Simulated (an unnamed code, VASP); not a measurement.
# MgLaGa at 4 levels of theory: results, times and hardware

The system is a crystal of composition MgLaGa.

Starting cell: 9 atoms, space group P-62m, edges of 7.600, 7.600 and 4.629 Å, angles of 90°, 90° and 120°, 25.73 Å³ per atom. Relaxations of cell and atoms, run with the unnamed code. Settings: a 6×6×8 k mesh; no spin polarisation. Each one ran with 4 threads of an Arm Neoverse N1.
- PBE-D3(BJ) (plane waves to 420 eV with PAW): 2.5 min; relaxed volume 24.60 Å³/atom, no gap
- PBEsol (plane waves to 420 eV with PAW): 2.5 min; relaxed volume 24.66 Å³/atom, no gap
- r²SCAN (plane waves to 500 eV with PAW): 3.6 min; relaxed volume 25.62 Å³/atom, no gap

No ratio to PBE-D3(BJ) is drawn for r²SCAN, since the runs differ in settings.

Another cell: 9 atoms, space group P-62m, edges of 7.455, 7.455 and 4.523 Å, angles of 90°, 90° and 60°, 24.19 Å³ per atom. Single point with forces and stress, run with VASP 6.6.1. Settings: plane waves to 520 eV with PAW (Ga_d, La, Mg); a 2×2×2 k mesh; no spin polarisation; PBE0 (PRECFOCK = Fast). Result: no gap, pressure 3.0 GPa, largest force 0.107 eV/Å.

Each step of the PBE0 run was launched with `mpirun -np 1 vasp_std > vasp.out`.

Each time is the wall time of a single run on a host shared with other jobs, which makes it rough. The times of the unnamed code are those of a development build of December 2026. The 2×2×2 mesh is coarse, and a denser one would cost more. The results hold for the settings shown, and need not be converged.
